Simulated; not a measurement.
# How long does B3LYP take for C3H2F3?

C3H2F3 (SMILES C#C.F[C+](F)F) has 8 atoms, and is taken here with a charge of +1 and with spin multiplicity 1. A run at the B3LYP-D3(BJ)-ATM/def2-TZVP level (198 basis functions) finished in 7.8 s, on 1 thread of an Intel Xeon at 2.7 GHz. Every run below took under a minute.

Neighbour distances: C–F 1.23 Å, C–C 1.20 Å, C–H 1.06 Å. No bond of normal length joins CF3 and C2H2, which come within 3.01 Å. Single points, computed with an electronic-structure code. Settings: def2-TZVP (198 functions). Each one ran with 1 thread of an Intel Xeon at 2.7 GHz.

| Method | Energy (hartree) | Wall time |
| --- | --- | --- |
| SVWN5 | −411.80455 | 8.7 s |
| HF | −412.81938 | 4.2 s |
| B3LYP-D3(BJ)-ATM | −414.75801 | 7.8 s |
| ωB97M-V | −414.64298 | 22 s |
| ωB97X | −414.65278 | 17 s |

On like hardware and at like settings, ωB97M-V took about 5.2 times as long as HF. No ratio to HF is drawn for B3LYP-D3(BJ)-ATM or ωB97X, because of searches for a lower state or possibly different loads on the hosts.

The B3LYP-D3(BJ)-ATM run was launched with `dft run in.yaml --threads 1 --pin off --max-ram 2610MiB --events-out events.jsonl --progress --plain --runs-dir runs`.

Each time is the wall time of a single run on a shared host, where other jobs can slow it. The times of the program are those of a development build of December 2026. Unless noted, its times include a search for a lower state from other starts. The results hold for the settings shown, and need not be converged.
